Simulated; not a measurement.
CH9NOSSi2: results and run times by method

CH9NOSSi2 (SMILES C[Si](N)(S)[SiH2]O) has 15 atoms, and is taken here as neutral and with spin multiplicity 1. A geometry optimisation at the B3LYP/6-31G* level (120 basis functions) took 4.9 min, on 2 threads of an AMD EPYC 7R43 (Zen 3).

Neighbour distances at the start include: Si–S 2.20 Å, Si–Si 2.35 Å, Si–O 1.69 Å, Si–N 1.68 Å. Geometry optimisations, run with an electronic-structure code.

Method  Basis                     Energy (hartree)  Dipole (D)  Wall time  Hardware
PBE-D4  def2-SVP (141 functions)  −1149.67397       2.67        42 s       2 threads, Intel Xeon 6975P-C (Granite Rapids)
B3LYP   6-31G* (120 functions)    −1150.77669       2.61        4.9 min    2 threads, AMD EPYC 7R43 (Zen 3)

No ratio is drawn from the two times, since the runs differ in hardware and settings.

The B3LYP/6-31G* run was launched with:
    dft run input.yaml --threads 2 --pin off --max-ram 3072MiB --backend cpu --events-out ev --progress --plain --runs-dir out

Times are wall-clock times, each measured once on a shared host, where other jobs can slow it. The program was a development build of December 2026, and later builds may differ in speed. Unless noted, its times include a search for a lower state from other starts. Results belong to these settings; their convergence is not shown here.
